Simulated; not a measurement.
What PBE and B3LYP cost for CH6Cl2FNSi2

CH6Cl2FNSi2 (SMILES CN([SiH2]Cl)[SiH](F)Cl) has 13 atoms, and is taken here as neutral and with spin multiplicity 1. A run at the B3LYP-D4/def2-TZVPP level (345 basis functions) needed 19 s, on one NVIDIA H100 GPU and 2 threads of an AMD EPYC 7R13 (Zen 3). Every run below took under a minute.

Neighbour distances include: Si–Cl 2.04 to 2.06 Å, Si–F 1.59 Å, Si–N 1.70 to 1.72 Å, C–N 1.47 Å. Single points, run with an electronic-structure code. Settings: def2-TZVPP (345 functions). Each run used one NVIDIA H100 GPU and 2 threads of an AMD EPYC 7R13 (Zen 3).

Method     Energy (hartree)  HOMO–LUMO gap (eV)  Dipole (D)  Wall time  Notes
PBE-D4     −1695.16762       6.00                1.81        16 s       also forces
r²SCAN-D4  −1695.85387       6.69                1.85        14 s       also forces
B3LYP-D4   −1696.15151       7.83                1.86        19 s       also forces
PBE0-D4    −1695.31249       8.27                –           17 s

No ratio to PBE-D4 is drawn for r²SCAN-D4, B3LYP-D4 or PBE0-D4, because of different settings or a GPU on a shared host. A busy host probably lengthened these runs.

The B3LYP-D4 run was launched with:
    dft run in.yaml --threads 2 --pin off --events-out ev --progress --plain --max-ram 32768MiB --backend cuda --devices 0, --max-vram 18GiB

Each time is the wall time of a single run on a shared host, where other jobs can slow it. Other jobs may have used the GPU too. The times of the program are those of a development build of December 2026. Unless noted, its times include a search for a lower state from other starts. The results hold for the settings shown, and need not be converged.
